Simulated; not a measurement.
# CH3Al2N: results and run times by method

CH3Al2N has 7 atoms, and is taken here as neutral and with spin multiplicity 1. A run at the CCSD(T)/def2-TZVPP level (188 basis functions) took 41 s, on 2 threads of an Arm Neoverse V1. Every run below took under a minute.

Neighbour distances include: Al–Al 2.75 Å, Al–N 1.83 to 2.17 Å, Al–C 1.99 Å, C–N 1.25 Å. Single points, run with an electronic-structure code. Settings: def2-TZVPP (188 functions). Each run used 2 threads of an Arm Neoverse V1.
- PBE-D4: 2.5 s; energy −579.16111 hartree
- r²SCAN-D4: 6.0 s; energy −579.43490 hartree
- B3LYP-D4: 3.2 s; energy −579.60037 hartree
- PBE0-D4: 3.8 s; energy −579.20376 hartree, HOMO–LUMO gap 4.83 eV
- ωB97M-V: 12 s; energy −579.47645 hartree
- CCSD(T) (12 frozen orbitals): 41 s; energy −578.47538 hartree, correlation energy −0.55929 hartree

On like hardware and at like settings, r²SCAN-D4 took about 2.4 times as long as PBE-D4, ωB97M-V about 4.9 times and CCSD(T) about 17 times.

The CCSD(T) run was launched with `dft run in.yaml --threads 2 --pin off --events-out ev --progress --plain --max-ram 4352MiB`.

Each time is the wall time of a single run on a host shared with other jobs, which makes it rough. The times of the program are those of a development build of December 2026. Unless noted, its times include a search for a lower state from other starts. The results hold for the settings shown, and need not be converged.
